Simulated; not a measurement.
# MgSO: results and run times by method

MgSO (SMILES [O]1[Mg][S]1) has 3 atoms, and is taken here as neutral and with spin multiplicity 1. A run at the CCSD(T)/def2-TZVPP level (105 basis functions) finished in 25 s, on 1 thread of an Intel Xeon 6975P-C (Granite Rapids).

Neighbour distances: Mg–S 2.31 Å, S–O 1.74 Å, Mg–O 1.90 Å. Single points, run with an electronic-structure code. Each run used 1 thread of an Intel Xeon 6975P-C (Granite Rapids).

| Method | Basis | Energy (hartree) | Correlation energy (hartree) | HOMO–LUMO gap (eV) | Dipole (D) | Wall time | Notes |
| --- | --- | --- | --- | --- | --- | --- | --- |
| PBE0 | def2-TZVPD (121 functions) | −673.15990 | – | 1.18 | 6.78 | 8.7 s | also forces |
| CCSD(T) | def2-TZVPP (105 functions) | −672.62124 | −0.64946 | – | – | 25 s | 7 frozen orbitals |

No ratio is drawn from the two times, since the runs differ in settings.

Another geometry was used too. Neighbour distances: Mg–S 2.35 Å, S–O 1.57 Å, Mg–O 1.98 Å. Single point, computed with an electronic-structure code. Settings: def2-SVP (50 functions); no search from other starts. r²SCAN-D4 took 1.4 s on 1 thread of an Intel Xeon 6975P-C (Granite Rapids). Result: energy −673.08332 hartree.

The CCSD(T)/def2-TZVPP run was launched with `dft run input.yaml --threads 1 --pin off --max-ram 2610MiB --events-out events.jsonl --progress --plain --runs-dir runs`.

Times are wall-clock times, each measured once on a shared host, where other jobs can slow it. The times of the program are those of a development build of December 2026. Unless noted, its times include a search for a lower state from other starts. The results hold for the settings shown, and need not be converged.
